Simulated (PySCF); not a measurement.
What PBE and B3LYP cost for C2H8BNO

C2H8BNO (SMILES C=C[BH-]([NH3+])O) has 13 atoms, and is taken here as neutral and with spin multiplicity 1. An NMR calculation at the B3LYP/pcSseg-2 level (292 basis functions) took 40 s in PySCF, on 1 thread of an Arm Neoverse V1. Every run below took under a minute.

Neighbour distances include: B–O 1.40 Å, C–C 1.32 Å, B–N 1.83 Å, B–C 1.60 Å. Single points, computed with PySCF 2.14.0. Each run used 1 thread of an Intel Xeon at 2.7 GHz.

Method  Basis                     Energy (hartree)  Correlation energy (hartree)  HOMO–LUMO gap (eV)  Dipole (D)  Wall time  Notes
PBE     6-31G (61 functions)      −235.50571        –                             5.38                5.10        30 s       also forces
HF      def2-SVP (110 functions)  −234.24479        –                             13.36               4.87        12 s       also forces
B3LYP   6-31G* (91 functions)     −235.87532        –                             7.17                4.79        44 s       Cartesian functions; also forces
PBE0    def2-SVP (110 functions)  −235.42852        –                             7.50                4.85        58 s       also forces
MP2     6-31G** (110 functions)   −235.15400        −0.72646                      –                   –           47 s       5 frozen orbitals; also forces
CCSD    pcseg-1 (110 functions)   −235.14041        −0.78155                      –                   –           53 s       5 frozen orbitals

On like hardware and at like settings, PBE0/def2-SVP took about 4.7 times as long as HF/def2-SVP. No ratio to HF/def2-SVP is drawn for B3LYP/6-31G*, MP2/6-31G** or CCSD/pcseg-1, since the runs differ in settings.

Another geometry was used too. Neighbour distances include: B–O 1.43 Å, C–C 1.34 Å, B–N 1.67 Å, B–C 1.60 Å. NMR calculations, run with PySCF 2.14.0 (with in-house routines). Settings: pcSseg-2 (292 functions); density fitting. Each one ran with 1 thread of an Arm Neoverse V1.

Method  Mean C shielding (ppm)  Mean H shielding (ppm)  HOMO–LUMO gap (eV)  Wall time
PBE     36.4                    27.64                   4.72                58 s
B3LYP   34.9                    27.88                   6.25                40 s

With matching settings and hardware, B3LYP took about 0.70 times as long as PBE. A ratio under one can come from fewer iterations or a quieter host.

The CCSD/pcseg-1 run was launched with:
    OMP_NUM_THREADS=1 python job.py

Times are wall-clock times, each measured once on a host shared with other jobs, which makes it rough. The results hold for the settings shown, and need not be converged.
